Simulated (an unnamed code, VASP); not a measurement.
# How long does r²SCAN take for TiPbI6?

The system is a crystal of composition TiPbI6. A relaxation of cell and atoms at the r²SCAN+rVV10 level (8 atoms, 4×4×4 k mesh) finished in 62 s in the unnamed code, on 4 threads of an Arm Neoverse V1.

Starting cell: 8 atoms, space group Fm-3m, edges of 8.299 Å, angles of 60°, 50.53 Å³ per atom. Relaxation of cell and atoms, run with the unnamed code. Settings: plane waves to 500 eV with PAW; a 4×4×4 k mesh; no spin polarisation. r²SCAN+rVV10 took 62 s on 4 threads of an Arm Neoverse V1. Result: relaxed volume 51.42 Å³/atom, gap 0.92 eV.

Starting cell: 8 atoms, space group I4/mmm, edges of 8.076 Å, angles of 121.8°, 121.8° and 87°, 45.26 Å³ per atom. Relaxation of cell and atoms, computed with VASP 6.6.1. Settings: plane waves to 500 eV with PAW (I, Pb_d, Ti_sv); a 4×4×4 k mesh; no spin polarisation; PBEsol. Result: relaxed volume 50.44 Å³/atom, gap 0.72 eV.

The r²SCAN+rVV10 run was launched with `dft run input.yaml --threads 4 --pin off --max-ram 4608MiB --backend cpu --events-out ev --progress --plain --runs-dir out`.

Each time is the wall time of a single run on a shared host, where other jobs can slow it. The times of the unnamed code are those of a development build of December 2026. Gaps are read on the k mesh, which can miss the band edges. Results belong to these settings; their convergence is not shown here.
